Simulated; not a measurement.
# C34H30S6Si2 at 3 levels of theory: results, times and hardware

C34H30S6Si2 has 72 atoms, and is taken here with a charge of −1 and with spin multiplicity 2. A run at the PBE0-D4/def2-SVP level (770 basis functions) needed 12 s, on one NVIDIA H100 GPU and 4 threads of an AMD EPYC 7R13 (Zen 3). Every run below took under a minute.

Neighbour distances: C–S 1.75 to 1.76 Å, Si–C 1.85 to 1.89 Å, C–C 1.24 to 1.44 Å, C–H 1.10 to 1.11 Å. Single points, run with an electronic-structure code. Settings: def2-SVP (770 functions); unrestricted; no search from other starts; density fitting. Hardware for each run: one NVIDIA H100 GPU and 4 threads of an AMD EPYC 7R13 (Zen 3).

| Method | Energy (hartree) | Wall time | Notes |
| --- | --- | --- | --- |
| PBE-D4 | −4277.12252 | 6.5 s | started from an earlier run |
| revPBE-D4 | −4279.43087 | 6.5 s | started from an earlier run |
| PBE0-D4 | −4277.46634 | 12 s |  |

No ratio to PBE-D4 is drawn for PBE0-D4, since the runs differ in settings.

The PBE0-D4 run was launched with `dft run in.yaml --threads 4 --pin off --events-out ev --progress --plain --max-ram 46080MiB --backend cuda --devices 0, --max-vram 37GiB`.

Each time is the wall time of a single run on a host shared with other jobs, which makes it rough. Other jobs may have used the GPU too. The program was a development build of December 2026, and later builds may differ in speed. The results hold for the settings shown, and need not be converged.
